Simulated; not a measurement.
CH3F2NbS: results and run times by method

CH3F2NbS (SMILES [CH3][Nb]([F])([F])=[S]) has 8 atoms, and is taken here as neutral and with spin multiplicity 1. A run at the CCSD(T)/def2-TZVPP level (233 basis functions) took 4.4 min, on 4 threads of an Arm Neoverse V1.

Neighbour distances: Nb–S 2.13 Å, Nb–F 1.85 Å, Nb–C 2.12 Å, C–H 1.09 to 1.10 Å. Single points, run with an electronic-structure code. Each run used 4 threads of an Arm Neoverse V1.

Method      Basis                         Energy (hartree)  Correlation energy (hartree)  HOMO–LUMO gap (eV)  Dipole (D)  Wall time  Notes
LDA         def2-TZVPP (233 functions)    −691.98295        –                             3.49                –           1.4 s      core potential
BLYP-D4     def2-TZVPP (233 functions)    −695.06303        –                             3.49                –           2.6 s      core potential
B97M-V      def2-TZVPP (233 functions)    −694.93609        –                             3.99                –           11 s       core potential
r²SCAN-D4   def2-TZVPP (233 functions)    −695.00510        –                             3.92                2.32        6.0 s      core potential; also forces
HSE06-D4    def2-TZVPP (233 functions)    −694.68624        –                             4.81                –           3.6 s      core potential
PBE0-D4     def2-TZVPP (233 functions)    −694.70488        –                             5.59                –           3.4 s      core potential
r²SCANh-D4  def2-TZVPP (233 functions)    −694.96470        –                             4.68                –           6.5 s      core potential
PBE-QIDH    def2-TZVPP (233 functions)    −694.52420        –                             –                   –           7.0 s      8 frozen orbitals; core potential
MP2         ANO-RCC-VTZP (234 functions)  −4456.17695       −1.35332                      –                   –           5.6 min    22 frozen orbitals; also forces
RPA@PBE     def2-TZVPP (233 functions)    −694.59219        −1.99545                      –                   –           7.5 s      8 frozen orbitals; core potential
CCSD(T)     def2-TZVPP (233 functions)    −694.06899        −1.38290                      –                   –           4.4 min    8 frozen orbitals; core potential

On like hardware and at like settings, PBE-QIDH/def2-TZVPP took about 4.8 times as long as LDA/def2-TZVPP, RPA@PBE/def2-TZVPP about 5.2 times and CCSD(T)/def2-TZVPP about 180 times. No ratio to LDA/def2-TZVPP is drawn for r²SCAN-D4/def2-TZVPP or MP2/ANO-RCC-VTZP, since the runs differ in settings.

The CCSD(T)/def2-TZVPP run was launched with:
    dft run in.yaml --threads 4 --pin off --events-out ev --progress --plain --max-ram 10444MiB

Times are wall-clock times, each measured once on a shared host, where other jobs can slow it. The program was a development build of December 2026, and later builds may differ in speed. Unless noted, its times include a search for a lower state from other starts. The results hold for the settings shown, and need not be converged.
